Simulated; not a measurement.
# How long does CCSD(T) take for CH3ClF2Si?

CH3ClF2Si (SMILES FC[SiH](F)Cl) has 8 atoms, and is taken here as neutral and with spin multiplicity 1. A run at the CCSD(T)/def2-TZVPP level (219 basis functions) needed 90 s, on 4 threads of an Arm Neoverse V1. Every run below took under five minutes.

Neighbour distances include: Si–Cl 2.04 Å, Si–F 1.59 Å, Si–C 1.88 Å, C–F 1.39 Å. Single points, run with an electronic-structure code. Each run used 4 threads of an Arm Neoverse V1.

| Method | Basis | Energy (hartree) | Correlation energy (hartree) | HOMO–LUMO gap (eV) | Dipole (D) | Wall time | Notes |
| --- | --- | --- | --- | --- | --- | --- | --- |
| PBE-D4 | def2-TZVPP (219 functions) | −988.95429 | – | 6.59 | 1.37 | 1.9 s | also forces |
| r²SCAN-D4 | def2-TZVPP (219 functions) | −989.37168 | – | 7.34 | 1.40 | 3.9 s | also forces |
| B3LYP-D4 | def2-TZVPP (219 functions) | −989.57886 | – | 8.63 | 1.47 | 3.5 s | also forces |
| PBE0-D4 | def2-TZVPP (219 functions) | −989.02440 | – | 9.08 | – | 2.4 s |  |
| ωB97X-V | def2-TZVPP (219 functions) | −989.33966 | – | 13.67 | – | 6.0 s |  |
| B2PLYP | def2-TZVPP (219 functions) | −989.14220 | – | – | – | 3.8 s | 13 frozen orbitals |
| MP2 | def2-QZVPP (401 functions) | −988.26604 | −1.06118 | – | – | 13 s | 13 frozen orbitals |
| CCSD(T) | def2-TZVPP (219 functions) | −988.21396 | −1.04224 | – | – | 90 s | 13 frozen orbitals |

With matching settings and hardware, r²SCAN-D4/def2-TZVPP took about 2.0 times as long as PBE-D4/def2-TZVPP, and B3LYP-D4/def2-TZVPP about 1.8 times. No ratio to PBE-D4/def2-TZVPP is drawn for the other higher levels, since the runs differ in settings.

The CCSD(T)/def2-TZVPP run was launched with `dft run in.yaml --threads 4 --pin off --events-out ev --progress --plain --max-ram 10444MiB`.

Each time is the wall time of a single run on a host shared with other jobs, which makes it rough. The program was a development build of December 2026, and later builds may differ in speed. Unless noted, its times include a search for a lower state from other starts. Results belong to these settings; their convergence is not shown here.
